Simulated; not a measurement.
# What LDA and CCSD(T) cost for BSi2NH7

BSi2NH7 (SMILES BN([SiH2])[SiH3]) has 11 atoms, and is taken here as neutral and with spin multiplicity 2. A run at the CCSD(T)/def2-TZVPP level (244 basis functions) finished in 19 min, on 4 threads of an Arm Neoverse V1.

Neighbour distances: Si–N 1.75 to 1.76 Å, B–N 1.41 Å, Si–H 1.48 to 1.49 Å, B–H 1.20 Å. Single points, computed with an electronic-structure code. Settings: unrestricted. Each run used 4 threads of an Arm Neoverse V1.

| Method | Basis | Energy (hartree) | Correlation energy (hartree) | Dipole (D) | Wall time | Notes |
| --- | --- | --- | --- | --- | --- | --- |
| LDA | def2-TZVPP (244 functions) | −659.73412 | – | – | 2.0 s |  |
| BLYP-D4 | def2-TZVPP (244 functions) | −662.82413 | – | – | 3.6 s |  |
| B97M-V | def2-TZVPP (244 functions) | −662.70269 | – | – | 16 s |  |
| r²SCAN-D4 | def2-TZVPP (244 functions) | −662.74966 | – | 0.72 | 8.0 s | also forces |
| BHLYP-D4 | def2-TZVPP (244 functions) | −662.82563 | – | – | 6.5 s |  |
| HSE06-D4 | def2-TZVPP (244 functions) | −662.48740 | – | – | 6.5 s |  |
| PBE0-D4 | def2-TZVPP (244 functions) | −662.50654 | – | – | 7.5 s |  |
| B2PLYP | def2-TZVPP (244 functions) | −662.53635 | – | – | 7.5 s | 12 frozen orbitals |
| MP2 | def2-QZVPP (464 functions) | −661.76080 | −0.57984 | – | 34 s | 12 frozen orbitals |
| RPA@PBE | def2-TZVPP (244 functions) | −662.10875 | −1.00807 | – | 7.5 s | 12 frozen orbitals |
| CCSD(T) | def2-TZVPP (244 functions) | −661.77764 | −0.61937 | – | 19 min | 12 frozen orbitals |

No ratio to LDA/def2-TZVPP is drawn for the higher levels, because of different settings or searches for a lower state.

The CCSD(T)/def2-TZVPP run was launched with `dft run in.yaml --threads 4 --pin off --events-out ev --progress --plain --max-ram 10444MiB`.

Each time is the wall time of a single run on a shared host, where other jobs can slow it. The times of the program are those of a development build of December 2026. Unless noted, its times include a search for a lower state from other starts. The results hold for the settings shown, and need not be converged.
